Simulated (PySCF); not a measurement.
# YbN8H24: results and run times by method

YbN8H24 has 33 atoms, and is taken here with a charge of +3 and with spin multiplicity 1. A run at the PBE0 level (265 basis functions) took 27 s in PySCF, on 8 threads of an Arm Neoverse V1, building on an earlier run. Every run below took under a minute.

Neighbour distances: Yb–N 2.58 Å, N–H 1.03 Å. Single points with forces, run with PySCF 2.14.0. Settings: Yb lcecp-1-SVP with ECP59, N def2-SVP, H def2-SVP (265 functions); density fitting; 13 f electrons in the core, outside the multiplicity; started from an earlier run. Hardware for each run: 8 threads of an Arm Neoverse V1.
- r²SCAN: 38 s; energy −490.65670 hartree, HOMO–LUMO gap 7.53 eV
- CAM-B3LYP: 34 s; energy −490.64939 hartree, HOMO–LUMO gap 11.66 eV
- PBE0: 27 s; energy −490.36625 hartree, HOMO–LUMO gap 9.35 eV
- TPSSh: 43 s; energy −490.89599 hartree, HOMO–LUMO gap 8.20 eV

No ratio to r²SCAN is drawn for CAM-B3LYP, PBE0 or TPSSh, because of a start from an earlier run.

The PBE0 run was launched with `OMP_NUM_THREADS=8 python run.py`.

Times are wall-clock times, each measured once on a shared host, where other jobs can slow it. Results belong to these settings; their convergence is not shown here.
